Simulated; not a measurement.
# What BLYP and CCSD(T) cost for C3H10BN

C3H10BN (SMILES BN(C)CC) has 15 atoms, and is taken here as neutral and with spin multiplicity 1. A run at the CCSD(T)/def2-TZVPP level (295 basis functions) needed 14 min, on 4 threads of an Intel Xeon at 2.5 GHz.

Neighbour distances include: C–N 1.45 Å, B–N 1.39 Å, C–C 1.51 Å, C–H 1.09 to 1.10 Å. Single points, run with an electronic-structure code. Hardware for each run: 4 threads of an Intel Xeon at 2.5 GHz.

| Method | Basis | Energy (hartree) | Correlation energy (hartree) | HOMO–LUMO gap (eV) | Dipole (D) | Wall time | Notes |
| --- | --- | --- | --- | --- | --- | --- | --- |
| BLYP-D4 | def2-TZVPP (295 functions) | −199.94573 | – | 5.45 | – | 6.5 s |  |
| revPBE-D4 | def2-TZVPP (295 functions) | −200.00160 | – | 5.50 | – | 7.5 s |  |
| B97M-V | def2-TZVPP (295 functions) | −200.03783 | – | 5.98 | – | 23 s |  |
| r²SCAN-D4 | def2-TZVPP (295 functions) | −199.90836 | – | 6.02 | 2.04 | 12 s | also forces |
| HSE06-D4 | def2-TZVPP (295 functions) | −199.77734 | – | 6.83 | – | 12 s |  |
| LC-ωPBE | def2-TZVPP (295 functions) | −199.90930 | – | 12.48 | – | 9.5 s |  |
| PBE0-D4 | def2-TZVPP (295 functions) | −199.79077 | – | 7.60 | – | 10 s |  |
| PBE-QIDH | def2-TZVPP (295 functions) | −199.75697 | – | – | – | 18 s | 5 frozen orbitals |
| MP2 | def2-QZVPP (585 functions) | −199.56776 | −0.90379 | – | – | 73 s | 5 frozen orbitals |
| RPA@PBE | def2-TZVPP (295 functions) | −200.04845 | −1.44377 | – | – | 13 s | 5 frozen orbitals |
| CCSD(T) | def2-TZVPP (295 functions) | −199.59332 | −0.93918 | – | – | 14 min | 5 frozen orbitals |

At the same numerical settings on the same kind of machine, PBE-QIDH/def2-TZVPP took about 2.7 times as long as BLYP-D4/def2-TZVPP, RPA@PBE/def2-TZVPP about 1.9 times and CCSD(T)/def2-TZVPP about 130 times. No ratio to BLYP-D4/def2-TZVPP is drawn for r²SCAN-D4/def2-TZVPP or MP2/def2-QZVPP, since the runs differ in settings.

The CCSD(T)/def2-TZVPP run was launched with `dft run in.yaml --threads 4 --pin off --events-out ev --progress --plain --max-ram 10444MiB`.

Each time is the wall time of a single run on a host shared with other jobs, which makes it rough. The program was a development build of December 2026, and later builds may differ in speed. Unless noted, its times include a search for a lower state from other starts. The results hold for the settings shown, and need not be converged.
